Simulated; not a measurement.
LiAlGeSiH2: results and run times by method

LiAlGeSiH2 has 6 atoms, and is taken here as neutral and with spin multiplicity 3, which need not be its ground state. A run at the r²SCAN-D4/def2-SVP level (87 basis functions) finished in 4.8 s, on 2 threads of an Arm Neoverse V1.

Neighbour distances include: Ge–Si 2.29 Å, Al–Si 2.47 Å, Li–Si 2.89 Å, Li–Al 2.69 Å. Single points, run with an electronic-structure code. Settings: unrestricted. Each one ran with 2 threads of an Arm Neoverse V1.

Method     Basis                    Energy (hartree)  Wall time  Notes
r²SCAN-D4  def2-SVP (87 functions)  −2617.01376       4.8 s      no search from other starts
HF         STO-3G (43 functions)    −2584.67685       3.3 s

No ratio is drawn from the two times, since the runs differ in settings.

The r²SCAN-D4/def2-SVP run was launched with:
    dft run input.yaml --threads 2 --pin off --max-ram 4350MiB --events-out events.jsonl --progress --plain --runs-dir runs

Times are wall-clock times, each measured once on a shared host, where other jobs can slow it. The times of the program are those of a development build of December 2026. Unless noted, its times include a search for a lower state from other starts. Results belong to these settings; their convergence is not shown here.
